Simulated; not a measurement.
# How long does PBE0 take for C4H8AlB?

C4H8AlB (SMILES B[CH2][Al]([CH3])[C]#C) has 14 atoms, and is taken here as neutral and with spin multiplicity 3, which need not be its ground state. A run at the PBE0/def2-SVPD level (188 basis functions) finished in 13 s, on 2 threads of an Intel Xeon 6975P-C (Granite Rapids). Every run below took under a minute.

Neighbour distances include: Al–C 1.91 to 1.99 Å, C–C 1.22 Å, B–C 1.52 Å, C–H 1.08 to 1.10 Å. Single point, computed with an electronic-structure code. Settings: def2-SVPD (188 functions); unrestricted. PBE0 took 13 s on 2 threads of an Intel Xeon 6975P-C (Granite Rapids). Result: energy −423.75360 hartree.

Another geometry was used too. Neighbour distances include: Al–C 1.95 to 2.02 Å, C–C 1.21 Å, B–C 1.53 Å, C–H 1.06 to 1.10 Å. Single point, run with an electronic-structure code. Settings: def2-SVP (128 functions); unrestricted; no search from other starts. r²SCAN-D4 took 3.3 s on 2 threads of an Intel Xeon 6975P-C (Granite Rapids). Result: energy −423.96351 hartree.

The PBE0/def2-SVPD run was launched with `dft run input.yaml --threads 2 --pin off --max-ram 5220MiB --events-out events.jsonl --progress --plain --runs-dir runs`.

Each time is the wall time of a single run on a shared host, where other jobs can slow it. The program was a development build of December 2026, and later builds may differ in speed. Unless noted, its times include a search for a lower state from other starts. The results hold for the settings shown, and need not be converged.
